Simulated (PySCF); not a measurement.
# How long does PBE0 take for C5H8FNO?

C5H8FNO (SMILES C=CC(F)C(=O)NC) has 16 atoms, and is taken here as neutral and with spin multiplicity 1. An NMR calculation at the PBE0/6-311G** level (192 basis functions) needed 26 s in PySCF, on 1 thread of an Intel Xeon Platinum 8488C (Sapphire Rapids).

Neighbour distances include: C–F 1.38 Å, C–O 1.21 Å, C–N 1.34 to 1.44 Å, C–C 1.32 to 1.54 Å. NMR calculations, run with PySCF 2.14.0 (with in-house routines). Settings: density fitting. Each run used 1 thread of an Intel Xeon Platinum 8488C (Sapphire Rapids).

| Method | Basis | Mean C shielding (ppm) | Mean H shielding (ppm) | HOMO–LUMO gap (eV) | Wall time |
| --- | --- | --- | --- | --- | --- |
| PBE0 | 6-311G** (192 functions) | 81.4 | 27.36 | 7.20 | 26 s |
| ωB97X-D | pcSseg-1 (176 functions) | 75.3 | 27.09 | 10.94 | 29 s |

No cost ratio is given, since the runs differ in settings.

Times are wall-clock times, each measured once on a shared host, where other jobs can slow it. The results hold for the settings shown, and need not be converged.
